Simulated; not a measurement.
# What r²SCAN and CCSD(T) cost for C4H3BN2O

C4H3BN2O (SMILES Bc1coc(C#N)n1) has 11 atoms, and is taken here as neutral and with spin multiplicity 1. A run at the CCSD(T)/def2-SVP level (127 basis functions) took 69 s, on 2 threads of an AMD EPYC (Zen 3). Every run below took under five minutes.

Neighbour distances include: C–O 1.34 to 1.37 Å, C–N 1.16 to 1.40 Å, C–C 1.38 to 1.43 Å, B–C 1.54 Å. Single points, run with an electronic-structure code. Each one ran with 2 threads of an AMD EPYC (Zen 3).

| Method | Basis | Energy (hartree) | Correlation energy (hartree) | Wall time | Notes |
| --- | --- | --- | --- | --- | --- |
| MP2 | def2-TZVPP (290 functions) | −363.06277 | −1.31744 | 27 s | 8 frozen orbitals |
| CCSD(T) | def2-SVP (127 functions) | −362.48283 | −1.15407 | 69 s | 8 frozen orbitals |

No ratio is drawn from the two times, since the runs differ in settings.

Another geometry was used too. Neighbour distances include: C–O 1.33 to 1.36 Å, C–N 1.14 to 1.37 Å, C–C 1.38 to 1.41 Å, B–C 1.54 Å. Single point, run with an electronic-structure code. Settings: def2-SVP (127 functions); no search from other starts. r²SCAN-D4 took 5.1 s on 2 threads of an AMD EPYC (Zen 3). Result: energy −363.26644 hartree, HOMO–LUMO gap 4.28 eV.

The CCSD(T)/def2-SVP run was launched with `dft run input.yaml --threads 2 --pin off --max-ram 5220MiB --events-out events.jsonl --progress --plain --runs-dir runs`.

Each time is the wall time of a single run on a shared host, where other jobs can slow it. The times of the program are those of a development build of December 2026. Unless noted, its times include a search for a lower state from other starts. The results hold for the settings shown, and need not be converged.
